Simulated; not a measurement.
# How long does HSE06 take for Li32Mg2H30?

The system is a supercell of composition Li32Mg2H30. A run at the HSE06 level (64 atoms, 1×1×1 shifted k mesh) needed 22 s, on 8 threads of an Intel Xeon Platinum 8375C (Ice Lake). Every run below took under a minute.

Cell: 64 atoms, edges of 7.960 Å, angles of 90°, 7.88 Å³ per atom. Single points with forces, populations and analysis of states, run with an electronic-structure code. Settings: a 1×1×1 shifted k mesh; no spin polarisation; symmetry off. Hardware for each run: 8 threads of an Intel Xeon Platinum 8375C (Ice Lake).
- r²SCAN (plane waves to 500 eV with PAW): 9.6 s; gap 1.64 eV, largest force 0.075 eV/Å
- HSE06 (plane waves to 420 eV with PAW): 22 s; largest force 0.072 eV/Å

No cost ratio is given, since the runs differ in settings. At one k point in this cell, the results of HSE06 may be off.

The HSE06 run was launched with `dft run in.yaml --threads 8 --pin off --max-ram 13300MiB --runs-dir r --events-out ev --progress --plain`.

Each time is the wall time of a single run on a host shared with other jobs, which makes it rough. The times of the program are those of a development build of December 2026. Gaps lie between the cell's highest filled and lowest empty level on the k mesh. The 1×1×1 mesh is coarse, and a denser one would cost more. Results belong to these settings; their convergence is not shown here.
